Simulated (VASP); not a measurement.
# Ga4H4Cl7: results and run times by method

The system is a supercell of composition Ga4H4Cl7 with a charge of −1 per cell. A run at the r²SCAN level (15 atoms, 3×3×2 shifted k mesh) took 13 min in VASP, with 1 MPI rank on an Intel Xeon Platinum 8488C (Sapphire Rapids).

Cell: 15 atoms, edges of 6.252, 6.766 and 9.861 Å, angles of 87.8°, 86.7° and 62°, 24.52 Å³ per atom. Single points with forces, stress and fields on a grid, computed with VASP 6.6.1. Settings: a 3×3×2 shifted k mesh; no spin polarisation.
- PBE (plane waves to 400 eV with PAW (Cl, Ga_d, H)): 4.4 min with 1 MPI rank on an Intel Xeon (Emerald Rapids); largest force 8.362 eV/Å
- r²SCAN (plane waves to 520 eV with PAW (Cl, Ga_d, H)): 13 min with 1 MPI rank on an Intel Xeon Platinum 8488C (Sapphire Rapids); largest force 8.586 eV/Å

No ratio is drawn from the two times, since the runs differ in hardware and settings. The forces show that the atoms are well away from equilibrium. The time of r²SCAN includes a first step with PBE, which took 4.0 min.

Each step of the r²SCAN run was launched with `mpirun -np 1 vasp_std > vasp.out`.

Each time is the wall time of a single run on a host shared with other jobs, which makes it rough. Results belong to these settings; their convergence is not shown here.
